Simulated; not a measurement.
# How long does r²SCAN take for CH5GeNZn?

CH5GeNZn (SMILES [CH2]1[NH][GeH2][Zn]1) has 9 atoms, and is taken here as neutral and with spin multiplicity 1. A run at the r²SCAN-D4/def2-SVP level (116 basis functions) needed 1.3 s, on 2 threads of an Intel Xeon 6975P-C (Granite Rapids).

Neighbour distances include: Zn–Ge 2.67 Å, Ge–N 1.92 Å, Zn–C 2.21 Å, C–N 1.34 Å. Single points, run with an electronic-structure code. Each one ran with 2 threads of an Intel Xeon 6975P-C (Granite Rapids).
- r²SCAN-D4 (def2-SVP, 116 functions; no search from other starts): 1.3 s; energy −3951.54473 hartree, HOMO–LUMO gap 2.54 eV
- HF (STO-3G, 51 functions): 2.1 s; energy −3902.99005 hartree

No ratio is drawn from the two times, since the runs differ in settings.

The r²SCAN-D4/def2-SVP run was launched with `dft run input.yaml --threads 2 --pin off --max-ram 4350MiB --events-out events.jsonl --progress --plain --runs-dir runs`.

Each time is the wall time of a single run on a host shared with other jobs, which makes it rough. The times of the program are those of a development build of December 2026. Unless noted, its times include a search for a lower state from other starts. Results belong to these settings; their convergence is not shown here.
